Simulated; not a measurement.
Timings for Ca31O33: PBEsol and HSE06

The system is a supercell of composition Ca31O33 with a charge of +2 per cell. A run at the HSE06 level (64 atoms, 1×1×1 shifted k mesh) finished in 62 s, on one NVIDIA GB200 GPU and 8 threads of an Arm Neoverse V2. Every run below took under five minutes.

Cell: 64 atoms, edges of 9.535 Å, angles of 90°, 13.55 Å³ per atom. Single point with forces, populations and analysis of states, computed with an electronic-structure code. Settings: plane waves to 420 eV with PAW; a 1×1×1 shifted k mesh; spin-polarised; symmetry off. HSE06 took 62 s on one NVIDIA GB200 GPU and 8 threads of an Arm Neoverse V2. Result: gap 0.29 eV, largest force 1.050 eV/Å, net moment 4.00 μB.

At one k point in this cell, the results of HSE06 may be off. The forces show that the atoms are well away from equilibrium.

Starting cell: 64 atoms, edges of 9.535 Å, angles of 90°, 13.55 Å³ per atom. Its atoms' positions may differ from those above. Relaxation of the atoms, computed with an electronic-structure code. Further output: populations. Settings: plane waves to 420 eV with PAW; a 1×1×1 shifted k mesh; no spin polarisation; symmetry off. PBEsol took 12 s on one NVIDIA GB200 GPU and 8 threads of an Arm Neoverse V2. Result: gap 0.02 eV.

The HSE06 run was launched with:
    dft run in.yaml --threads 8 --pin off --max-ram 118750MiB --runs-dir r --events-out ev --progress --plain --backend cuda --devices 0, --max-vram 170GiB

Each time is the wall time of a single run on a shared host, where other jobs can slow it. Other jobs may have used the GPU too. The program was a development build of December 2026, and later builds may differ in speed. With spin, its times can include a search for a lower state. Gaps lie between the cell's highest filled and lowest empty level on the k mesh. The results hold for the settings shown, and need not be converged.
